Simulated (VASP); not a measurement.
# Li2MgH4 at 3 levels of theory: results, times and hardware

The system is a crystal of composition Li2MgH4. A run at the r²SCAN level (14 atoms, 6×3×9 k mesh) took 9.5 min in VASP, with 1 MPI rank on an Intel Xeon Platinum 8375C (Ice Lake). Every run below took under ten minutes.

Cell: 14 atoms, space group Pbam, edges of 4.924, 9.301 and 2.925 Å, angles of 90°, 9.57 Å³ per atom. Single points with forces and stress, computed with VASP 6.6.1. Settings: plane waves to 520 eV with PAW (H, Li_sv, Mg); no spin polarisation.

| Method | k mesh | Gap (eV) | Largest force (eV/Å) | Wall time | Hardware | Notes |
| --- | --- | --- | --- | --- | --- | --- |
| PBE | 6×3×9 | 3.79 | 0.023 | 6.3 min | 1 MPI rank, Intel Xeon Platinum 8375C (Ice Lake) | also field gradients |
| PBEsol | 3×2×6 | 3.30 | 0.040 | 37 s | 1 MPI rank, AMD EPYC 9R45 (Zen 5) |  |
| r²SCAN | 6×3×9 | 4.37 | 0.052 | 9.5 min | 1 MPI rank, Intel Xeon Platinum 8375C (Ice Lake) | also field gradients |

No ratio to PBE is drawn for r²SCAN, since the runs differ in settings. The gap is 0.58 eV wider with r²SCAN than with PBE. The time of r²SCAN includes a first step with PBE, which took 84 s.

Each step of the r²SCAN run was launched with `mpirun -np 1 vasp_std > vasp.out`.

Each time is the wall time of a single run on a shared host, where other jobs can slow it. Gaps are read on the k mesh, which can miss the band edges. The results hold for the settings shown, and need not be converged.
